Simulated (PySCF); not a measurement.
# BiH2O at 2 levels of theory: results, times and hardware

BiH2O has 4 atoms, and is taken here with a charge of +3 and with spin multiplicity 1. A run at the TPSSh level (50 basis functions) finished in 1.5 s in PySCF, on 2 threads of an Intel Xeon Platinum 8488C (Sapphire Rapids), building on an earlier run.

Neighbour distances: Bi–O 2.18 Å, O–H 1.01 Å. Single points with forces, run with PySCF 2.14.0. Settings: Bi def2-SVP with ECP60, O def2-SVP, H def2-SVP (50 functions); density fitting; started from an earlier run. Hardware for each run: 2 threads of an Intel Xeon Platinum 8488C (Sapphire Rapids).
- TPSSh: 1.5 s; energy −289.35846 hartree, HOMO–LUMO gap 4.13 eV
- ωB97X: 1.3 s; energy −289.44409 hartree, HOMO–LUMO gap 10.04 eV

No ratio is drawn from the two times, because of a start from an earlier run.

The TPSSh run was launched with `OMP_NUM_THREADS=2 python run.py`.

Each time is the wall time of a single run on a shared host, where other jobs can slow it. The results hold for the settings shown, and need not be converged.
